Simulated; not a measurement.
# C2H4BeGe at 2 levels of theory: results, times and hardware

C2H4BeGe has 8 atoms, and is taken here as neutral and with spin multiplicity 1. A run at the r²SCAN-D4/def2-SVP level (89 basis functions) took 2.7 s, on 2 threads of an Intel Xeon at 2.5 GHz (Skylake/Cascade Lake). Every run below took under ten seconds.

Neighbour distances include: Ge–C 1.80 Å, Be–Ge 2.48 Å, C–C 1.31 Å, Be–C 2.00 Å. Single points, computed with an electronic-structure code. Each run used 2 threads of an Intel Xeon at 2.5 GHz (Skylake/Cascade Lake).

| Method | Basis | Energy (hartree) | HOMO–LUMO gap (eV) | Wall time | Notes |
| --- | --- | --- | --- | --- | --- |
| r²SCAN-D4 | def2-SVP (89 functions) | −2169.82868 | 1.80 | 2.7 s | no search from other starts |
| HF | STO-3G (37 functions) | −2143.17682 | – | 0.54 s |  |

No ratio is drawn from the two times, since the runs differ in settings.

The r²SCAN-D4/def2-SVP run was launched with `dft run input.yaml --threads 2 --pin off --max-ram 4350MiB --events-out events.jsonl --progress --plain --runs-dir runs`.

Each time is the wall time of a single run on a shared host, where other jobs can slow it. The program was a development build of December 2026, and later builds may differ in speed. Unless noted, its times include a search for a lower state from other starts. Results belong to these settings; their convergence is not shown here.
